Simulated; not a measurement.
# Timings for CH5FGaNSi: PBE, CCSD(T) and more

CH5FGaNSi has 10 atoms, and is taken here as neutral and with spin multiplicity 1. A run at the CCSD(T)/def2-TZVPP level (253 basis functions) finished in 2.7 min, on 4 threads of an AMD EPYC 7R43 (Zen 3). Every run below took under five minutes.

Neighbour distances include: Ga–N 2.25 Å, Ga–C 1.96 Å, Si–F 1.60 Å, Si–N 1.73 Å. Single points, computed with an electronic-structure code. Hardware for each run: 4 threads of an AMD EPYC 7R43 (Zen 3).

| Method | Basis | Energy (hartree) | Correlation energy (hartree) | HOMO–LUMO gap (eV) | Dipole (D) | Wall time | Notes |
| --- | --- | --- | --- | --- | --- | --- | --- |
| PBE-D4 | def2-TZVPP (253 functions) | −2409.52573 | – | 3.19 | 0.55 | 2.8 s | also forces |
| r²SCAN-D4 | def2-TZVPP (253 functions) | −2410.04936 | – | 3.60 | 0.51 | 4.7 s | also forces |
| B3LYP-D4 | def2-TZVPP (253 functions) | −2410.27061 | – | 5.08 | 0.41 | 5.5 s | also forces |
| PBE0-D4 | def2-TZVPP (253 functions) | −2409.59819 | – | 5.50 | – | 3.5 s |  |
| ωB97X-V | def2-TZVPP (253 functions) | −2409.89386 | – | 10.18 | – | 8.0 s |  |
| B2PLYP | def2-TZVPP (253 functions) | −2409.56585 | – | – | – | 6.0 s | 17 frozen orbitals |
| MP2 | def2-QZVPP (480 functions) | −2408.30481 | −1.26201 | – | – | 21 s | 17 frozen orbitals |
| CCSD(T) | def2-TZVPP (253 functions) | −2408.00665 | −1.02301 | – | – | 2.7 min | 17 frozen orbitals |

At the same numerical settings on the same kind of machine, r²SCAN-D4/def2-TZVPP took about 1.7 times as long as PBE-D4/def2-TZVPP, and B3LYP-D4/def2-TZVPP about 2.0 times. No ratio to PBE-D4/def2-TZVPP is drawn for the other higher levels, since the runs differ in settings.

The CCSD(T)/def2-TZVPP run was launched with `dft run in.yaml --threads 4 --pin off --events-out ev --progress --plain --max-ram 10444MiB`.

Times are wall-clock times, each measured once on a host shared with other jobs, which makes it rough. The program was a development build of December 2026, and later builds may differ in speed. Unless noted, its times include a search for a lower state from other starts. The results hold for the settings shown, and need not be converged.
